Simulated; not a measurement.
# How long does CCSD(T) take for CH3AlBrFSi?

CH3AlBrFSi (SMILES [F][Al]([Br])[CH]=[SiH2]) has 8 atoms, and is taken here as neutral and with spin multiplicity 1. A run at the CCSD(T)/def2-SVP level (111 basis functions) needed 6.9 s, on 2 threads of an Intel Xeon 6975P-C (Granite Rapids). Every run below took under ten seconds.

Neighbour distances include: Al–Br 2.25 Å, Al–F 1.67 Å, Si–C 1.71 Å, Al–C 1.89 Å. Single points, computed with an electronic-structure code. Hardware for each run: 2 threads of an Intel Xeon 6975P-C (Granite Rapids).

| Method | Basis | Energy (hartree) | Correlation energy (hartree) | HOMO–LUMO gap (eV) | Dipole (D) | Wall time | Notes |
| --- | --- | --- | --- | --- | --- | --- | --- |
| PBE0 | def2-TZVPD (247 functions) | −3245.34087 | – | 5.20 | 3.51 | 8.7 s | also forces |
| MP2 | def2-TZVPP (236 functions) | −3243.39126 | −0.87445 | – | – | 4.5 s | 21 frozen orbitals |
| CCSD(T) | def2-SVP (111 functions) | −3242.59074 | −0.75000 | – | – | 6.9 s | 21 frozen orbitals |

No ratio to PBE0/def2-TZVPD is drawn for MP2/def2-TZVPP or CCSD(T)/def2-SVP, since the runs differ in settings.

Another geometry was used too. Neighbour distances include: Al–Br 2.27 Å, Al–F 1.66 Å, Si–C 1.77 Å, Al–C 1.93 Å. Single point, computed with an electronic-structure code. Settings: def2-SVP (111 functions); no search from other starts. r²SCAN-D4 took 1.2 s on 2 threads of an Intel Xeon 6975P-C (Granite Rapids). Result: energy −3245.22527 hartree, HOMO–LUMO gap 3.61 eV.

The CCSD(T)/def2-SVP run was launched with `dft run input.yaml --threads 2 --pin off --max-ram 4350MiB --events-out events.jsonl --progress --plain --runs-dir runs`.

Times are wall-clock times, each measured once on a shared host, where other jobs can slow it. The program was a development build of December 2026, and later builds may differ in speed. Unless noted, its times include a search for a lower state from other starts. Results belong to these settings; their convergence is not shown here.
